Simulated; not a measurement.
# The cost of calculations on CH3CuN

CH3CuN has 6 atoms, and is taken here as neutral and with spin multiplicity 2. A run at the r²SCAN-D4/def2-SVP level (74 basis functions) finished in 2.1 s, on 1 thread of an Intel Xeon 6975P-C (Granite Rapids). Every run below took under ten seconds.

Neighbour distances: Cu–C 1.85 Å, C–N 1.17 Å, Cu–H 1.43 to 1.48 Å, N–H 1.00 Å. Single points, run with an electronic-structure code. Settings: unrestricted. Hardware for each run: 1 thread of an Intel Xeon 6975P-C (Granite Rapids).

| Method | Basis | Energy (hartree) | Wall time | Notes |
| --- | --- | --- | --- | --- |
| r²SCAN-D4 | def2-SVP (74 functions) | −1734.69320 | 2.1 s | no search from other starts |
| HF | STO-3G (31 functions) | −1713.30372 | 1.4 s |  |

No cost ratio is given, since the runs differ in settings. ⟨S²⟩ of the unrestricted determinant reaches 1.89, against 0.75 for a pure spin state.

The r²SCAN-D4/def2-SVP run was launched with `dft run input.yaml --threads 1 --pin off --max-ram 2610MiB --events-out events.jsonl --progress --plain --runs-dir runs`.

Times are wall-clock times, each measured once on a host shared with other jobs, which makes it rough. The program was a development build of December 2026, and later builds may differ in speed. Unless noted, its times include a search for a lower state from other starts. The results hold for the settings shown, and need not be converged.
